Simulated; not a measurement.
# How long does CCSD(T) take for Si4H6O?

Si4H6O (SMILES O1[SiH2][SiH]=[SiH][SiH2]1) has 11 atoms, and is taken here as neutral and with spin multiplicity 1. A run at the CCSD(T)/def2-SVP level (116 basis functions) took 5.4 s, on 2 threads of an Intel Xeon 6975P-C (Granite Rapids). Every run below took under ten seconds.

Neighbour distances: Si–Si 2.15 to 2.34 Å, Si–O 1.68 Å, Si–H 1.49 Å. Single points, computed with an electronic-structure code. Each one ran with 2 threads of an Intel Xeon 6975P-C (Granite Rapids).
- PBE0 (def2-SVPD, 167 functions; also forces): 3.9 s; energy −1235.85154 hartree, HOMO–LUMO gap 4.00 eV, dipole 0.83 D
- MP2 (def2-TZVPP, 283 functions; 21 frozen orbitals): 6.3 s; energy −1234.89842 hartree, correlation energy −0.70341 hartree
- CCSD(T) (def2-SVP, 116 functions; 21 frozen orbitals): 5.4 s; energy −1234.32740 hartree, correlation energy −0.64367 hartree

No ratio to PBE0/def2-SVPD is drawn for MP2/def2-TZVPP or CCSD(T)/def2-SVP, since the runs differ in settings.

Another geometry was used too. Neighbour distances: Si–Si 2.25 to 2.31 Å, Si–O 1.64 Å, Si–H 1.47 to 1.48 Å. Single point, run with an electronic-structure code. Settings: def2-SVP (116 functions); no search from other starts. r²SCAN-D4 took 1.3 s on 2 threads of an Intel Xeon 6975P-C (Granite Rapids). Result: energy −1236.25084 hartree, HOMO–LUMO gap 2.13 eV.

The CCSD(T)/def2-SVP run was launched with `dft run input.yaml --threads 2 --pin off --max-ram 4350MiB --events-out events.jsonl --progress --plain --runs-dir runs`.

Times are wall-clock times, each measured once on a shared host, where other jobs can slow it. The program was a development build of December 2026, and later builds may differ in speed. Unless noted, its times include a search for a lower state from other starts. The results hold for the settings shown, and need not be converged.
